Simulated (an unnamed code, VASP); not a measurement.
# What r²SCAN cost for HgPbBr6

The system is a crystal of composition HgPbBr6. A relaxation of cell and atoms at the r²SCAN+rVV10 level (8 atoms, 4×4×4 k mesh) finished in 50 s in the unnamed code, on 4 threads of an Arm Neoverse V2.

Starting cell: 8 atoms, space group R-3m, edges of 6.328 Å, angles of 95.4°, 31.22 Å³ per atom. Relaxation of cell and atoms, run with the unnamed code. Settings: plane waves to 500 eV with PAW; a 4×4×4 k mesh; no spin polarisation. r²SCAN+rVV10 took 50 s on 4 threads of an Arm Neoverse V2. Result: relaxed volume 31.21 Å³/atom, no gap.

The cell is the same as at the start above. Single point with forces and stress, run with VASP 6.6.1. Settings: plane waves to 500 eV with PAW (Br, Hg, Pb_d); a 4×4×4 k mesh; no spin polarisation; PBEsol, with 1 MPI rank on an AMD EPYC (Zen 5). Result: no gap, pressure 0.0 GPa.

The r²SCAN+rVV10 run was launched with `dft run input.yaml --threads 4 --pin off --max-ram 4608MiB --backend cpu --events-out ev --progress --plain --runs-dir out`.

Each time is the wall time of a single run on a shared host, where other jobs can slow it. The times of the unnamed code are those of a development build of December 2026. Results belong to these settings; their convergence is not shown here.
